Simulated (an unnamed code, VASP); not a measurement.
# The cost of calculations on Zr6CoTe2

The system is a crystal of composition Zr6CoTe2. A run at the HSE06 level (9 atoms, 2×2×3 k mesh) needed 47 s in the unnamed code, on 2 threads of an AMD EPYC 9R45 (Zen 5).

Starting cell: 9 atoms, space group P-62m, edges of 7.778, 7.778 and 3.634 Å, angles of 90°, 90° and 120°, 21.15 Å³ per atom. Relaxation of cell and atoms, computed with the unnamed code. Settings: plane waves to 420 eV with PAW; a 6×6×10 k mesh; no spin polarisation. PBE took 4.2 min on 1 thread of an Arm Neoverse V2. Result: relaxed volume 21.24 Å³/atom, no gap.

Another cell: 9 atoms, space group P-62m, edges of 7.833, 7.833 and 3.664 Å, angles of 90°, 90° and 120°, 21.63 Å³ per atom. Single point with forces, stress, DOS, Bader charges, populations and fields on a grid, computed with the unnamed code. Settings: plane waves to 420 eV with PAW; a 2×2×3 k mesh; no spin polarisation. HSE06 took 47 s on 2 threads of an AMD EPYC 9R45 (Zen 5). Result: no gap, pressure −4.7 GPa, largest force 1.031 eV/Å.

The forces show that the atoms are well away from equilibrium.

Another cell: 9 atoms, space group P-62m, edges of 7.720, 7.720 and 3.611 Å, angles of 90°, 90° and 120°, 20.71 Å³ per atom. Single point with forces and stress, run with VASP 6.6.1. Settings: plane waves to 660 eV with PAW (Co, Te, Zr_sv); a 5×5×9 k mesh; no spin polarisation; r²SCAN. Result: no gap, pressure 2.4 GPa, largest force 0.560 eV/Å.

The forces show that the atoms are well away from equilibrium.

The HSE06 run was launched with `dft run input.yaml --threads 2 --pin off --max-ram 5120MiB --backend cpu --events-out ev --progress --plain --runs-dir out`.

Each time is the wall time of a single run on a shared host, where other jobs can slow it. The times of the unnamed code are those of a development build of December 2026. The 2×2×3 mesh is coarse, and a denser one would cost more. The results hold for the settings shown, and need not be converged.
